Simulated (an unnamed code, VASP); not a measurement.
# Si7C: results and run times by method

The system is a crystal of composition Si7C. A relaxation of cell and atoms at the r²SCAN level (8 atoms, 8×6×6 k mesh) took 17 min in the unnamed code, on 1 thread of an Intel Xeon at 2.5 GHz (Skylake/Cascade Lake).

Starting cell: 8 atoms, space group Pm, edges of 3.666, 6.070 and 6.349 Å, angles of 90°, 17.66 Å³ per atom. Relaxation of cell and atoms, computed with the unnamed code. Further output: fields on a grid. Settings: plane waves to 500 eV with PAW; an 8×6×6 k mesh; no spin polarisation. r²SCAN took 17 min on 1 thread of an Intel Xeon at 2.5 GHz (Skylake/Cascade Lake). Result: relaxed volume 17.33 Å³/atom, no gap.

Starting cell: 8 atoms, space group Pm, edges of 3.684, 6.092 and 6.381 Å, angles of 90°, 17.90 Å³ per atom. Relaxation of cell and atoms, run with VASP 6.6.1. Settings: plane waves to 600 eV with PAW (C, Si); a 12×8×8 k mesh; no spin polarisation; PBE. Result: relaxed volume 17.53 Å³/atom, no gap.

A busy host probably lengthened the run of PBE.

The r²SCAN run was launched with `dft run input.yaml --threads 1 --pin off --max-ram 2560MiB --backend cpu --events-out ev --progress --plain --runs-dir out`.

Times are wall-clock times, each measured once on a shared host, where other jobs can slow it. The times of the unnamed code are those of a development build of December 2026. The results hold for the settings shown, and need not be converged.
